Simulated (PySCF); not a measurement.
# BiS3: results and run times by method

BiS3 has 4 atoms, and is taken here with a charge of −1 and with spin multiplicity 1. A run at the PBE0 level (80 basis functions) took 2.4 s in PySCF, on 2 threads of an Intel Xeon 6975P-C (Granite Rapids), building on an earlier run.

Neighbour distances: Bi–S 2.40 Å. Single points with forces, run with PySCF 2.14.0. Settings: Bi def2-SVP with ECP60, S def2-SVP (80 functions); density fitting; started from an earlier run. Hardware for each run: 2 threads of an Intel Xeon 6975P-C (Granite Rapids).

| Method | Energy (hartree) | HOMO–LUMO gap (eV) | Wall time |
| --- | --- | --- | --- |
| BP86 | −1409.21565 | 1.34 | 2.8 s |
| revPBE | −1408.78868 | 1.38 | 2.8 s |
| CAM-B3LYP | −1408.90032 | 5.52 | 3.2 s |
| PBE0 | −1408.50560 | 3.26 | 2.4 s |

No ratio to BP86 is drawn for CAM-B3LYP or PBE0, because of a start from an earlier run.

The PBE0 run was launched with `OMP_NUM_THREADS=2 python run.py`.

Times are wall-clock times, each measured once on a shared host, where other jobs can slow it. The results hold for the settings shown, and need not be converged.
